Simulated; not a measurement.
# The cost of calculations on WGa10O18

The system is a supercell of composition WGa10O18. A run at the HSE06 level (29 atoms, 1×1×1 shifted k mesh) took 24 s, on 8 threads of an Arm Neoverse V2, building on an earlier run. Every run below took under a minute.

Cell: 29 atoms, edges of 9.250, 5.877 and 6.416 Å, angles of 103.3°, 103.9° and 90°, 11.34 Å³ per atom. Single points with forces, run with an electronic-structure code. Settings: a 1×1×1 shifted k mesh; no spin polarisation. Each run used 8 threads of an Arm Neoverse V2.
- PBE (plane waves to 550 eV with PAW (an earlier set)): 3.1 s; gap 1.99 eV, largest force 0.013 eV/Å
- r²SCAN (plane waves to 500 eV with PAW (an earlier set)): 4.4 s; gap 2.26 eV, largest force 0.535 eV/Å
- HSE06 (plane waves to 420 eV with PAW (an earlier set); started from an earlier run; also populations and analysis of states): 24 s; gap 3.45 eV, largest force 0.930 eV/Å

No ratio to PBE is drawn for r²SCAN or HSE06, since the runs differ in settings. At one k point in this cell, the results of HSE06 may be off.

The HSE06 run was launched with `dft run input.yaml --threads 8 --pin off --max-ram 18841MiB --backend cpu --events-out ev --progress --plain --runs-dir out`.

Times are wall-clock times, each measured once on a shared host, where other jobs can slow it. The program was a development build of December 2026, and later builds may differ in speed. Gaps lie between the cell's highest filled and lowest empty level on the k mesh. The 1×1×1 mesh is coarse, and a denser one would cost more. Results belong to these settings; their convergence is not shown here.
